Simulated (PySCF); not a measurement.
# What revPBE and PBE0 cost for C2H9N2PSi

C2H9N2PSi (SMILES P[SiH]1NCCN1) has 15 atoms, and is taken here as neutral and with spin multiplicity 1. An NMR calculation at the PBE0/pcSseg-1 level (161 basis functions) finished in 18 s in PySCF, on 1 thread of an Arm Neoverse V1. Every run below took under a minute.

Neighbour distances include: Si–P 2.24 Å, Si–N 1.72 to 1.73 Å, C–N 1.45 Å, C–C 1.53 Å. NMR calculations, computed with PySCF 2.14.0 (with in-house routines). Settings: density fitting. Each run used 1 thread of an Arm Neoverse V1.
- revPBE (def2-SVPD, 200 functions): 31 s; mean C shielding 144.4 ppm, mean H shielding 29.36 ppm, HOMO–LUMO gap 4.69 eV
- PBE0 (pcSseg-1, 161 functions; also field gradients): 18 s; mean C shielding 138.5 ppm, mean H shielding 29.33 ppm, HOMO–LUMO gap 6.95 eV

No cost ratio is given, since the runs differ in settings.

Times are wall-clock times, each measured once on a shared host, where other jobs can slow it. Results belong to these settings; their convergence is not shown here.
